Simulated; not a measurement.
# Hf30NO64: results and run times by method

The system is a supercell of composition Hf30NO64. A run at the r²SCAN level (95 atoms, 1×1×1 k mesh) finished in 7.3 s, on one NVIDIA H100 GPU and 4 threads of an AMD EPYC 7R13 (Zen 3). Every run below took under ten seconds.

Cell: 95 atoms, edges of 10.323, 10.425 and 10.705 Å, angles of 90°, 99.7° and 90°, 11.96 Å³ per atom. Single points with forces, run with an electronic-structure code. Settings: a 1×1×1 k mesh; spin-polarised; total moment held. Each run used one NVIDIA H100 GPU and 4 threads of an AMD EPYC 7R13 (Zen 3).
- PBE (plane waves to 420 eV with PAW (an earlier set); started from an earlier run): 5.1 s; gap 0.08 eV, largest force 0.037 eV/Å, net moment 3.00 μB
- r²SCAN (plane waves to 500 eV with PAW (an earlier set)): 7.3 s; gap 0.09 eV, largest force 0.599 eV/Å, net moment 3.00 μB

No ratio is drawn from the two times, since the runs differ in settings.

Each time is the wall time of a single run on a shared host, where other jobs can slow it. Other jobs may have used the GPU too. The times of the program are those of a development build of December 2026. With spin, its times can include a search for a lower state. Gaps lie between the cell's highest filled and lowest empty level on the k mesh. Results belong to these settings; their convergence is not shown here.
